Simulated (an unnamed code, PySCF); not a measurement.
# How long does PBE0 take for CH3NO?

CH3NO (SMILES C#N.O) has 6 atoms, and is taken here as neutral and with spin multiplicity 1. An NMR calculation at the PBE0/pcSseg-2 level (150 basis functions) took 17 s in PySCF, on 1 thread of an Arm Neoverse N1.

Neighbour distances: C–N 1.14 Å, O–H 0.96 Å, C–H 1.06 Å. No bond of normal length joins CHN and H2O, which come within 2.16 Å. Single points, computed with the unnamed code. Each run used 2 threads of an Intel Xeon Platinum 8259CL (Cascade Lake).
- r²SCAN-D4 (def2-SVP, 57 functions; no search from other starts): energy −169.62029 hartree
- HF (STO-3G, 18 functions): energy −166.64423 hartree

Another geometry was used too. Neighbour distances: C–N 1.15 Å, O–H 0.96 Å, C–H 1.08 Å. No bond of normal length joins CHN and H2O, which come within 2.02 Å. NMR calculation with field gradients, run with PySCF 2.14.0 (with in-house routines). Settings: pcSseg-2 (150 functions); density fitting. PBE0 took 17 s on 1 thread of an Arm Neoverse N1. Result: mean C shielding 66.3 ppm, mean H shielding 29.03 ppm, HOMO–LUMO gap 9.56 eV.

The r²SCAN-D4/def2-SVP run was launched with `dft run input.yaml --threads 2 --pin off --max-ram 4350MiB --events-out events.jsonl --progress --plain --runs-dir runs`.

Each time is the wall time of a single run on a host shared with other jobs, which makes it rough. The unnamed code was a development build of December 2026. Results belong to these settings; their convergence is not shown here.
